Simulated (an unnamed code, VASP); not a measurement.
Li7: results and run times by method

The system is a slab of composition Li7. A run at the r²SCAN level (7 atoms, 13×13×1 k mesh) finished in 39 min in VASP, with 1 MPI rank on an Intel Xeon.

Starting cell: 7 atoms, edges of 3.432, 2.972 and 30.560 Å, angles of 90°, 90° and 54.7°. Relaxation of the atoms, run with the unnamed code. Settings: plane waves to 420 eV with PAW (an earlier set); a 13×13×1 k mesh; no spin polarisation; PBEsol. Result: no gap.

Another structure of this composition: 7 atoms, edges of 3.476, 3.010 and 30.746 Å, angles of 90°, 90° and 54.7°. Single point with forces and stress, computed with VASP 6.6.1. Settings: plane waves to 520 eV with PAW (Li_sv); a 13×13×1 k mesh; no spin polarisation. r²SCAN took 39 min with 1 MPI rank on an Intel Xeon. Result: no gap, largest force 0.136 eV/Å.

The time of r²SCAN includes a first step with PBE, which took 4.2 min.

Each step of the r²SCAN run was launched with:
    mpirun -np 1 vasp_std > vasp.out

Each time is the wall time of a single run on a shared host, where other jobs can slow it. The results hold for the settings shown, and need not be converged.
